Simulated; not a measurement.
# C2H2FSi at 2 levels of theory: results, times and hardware

C2H2FSi has 6 atoms, and is taken here with a charge of +1 and with spin multiplicity 1. A geometry optimisation at the PBE0-D4/def2-TZVP level (142 basis functions) finished in 34 s, on 2 threads of an Intel Xeon Platinum 8488C (Sapphire Rapids).

Neighbour distances at the start include: Si–F 1.59 Å, Si–C 1.80 Å, C–C 1.33 Å, Si–H 1.48 Å. Geometry optimisation, run with an electronic-structure code. Settings: def2-TZVP (142 functions). PBE0-D4 took 34 s on 2 threads of an Intel Xeon Platinum 8488C (Sapphire Rapids). Result: energy −466.18514 hartree.

Neighbour distances at the start include: Si–F 1.71 Å, Si–C 1.35 Å, C–C 1.79 Å, Si–H 1.42 Å. Geometry optimisation, computed with an electronic-structure code. Settings: def2-SVP (70 functions). PBE-D4 took 7.5 s on 2 threads of an Intel Xeon Platinum 8488C (Sapphire Rapids). Result: energy −465.75648 hartree.

The PBE0-D4/def2-TZVP run was launched with `dft run in.yaml --threads 2 --pin off --events-out ev --progress --plain --max-ram 4352MiB`.

Each time is the wall time of a single run on a shared host, where other jobs can slow it. The times of the program are those of a development build of December 2026. Unless noted, its times include a search for a lower state from other starts. Results belong to these settings; their convergence is not shown here.
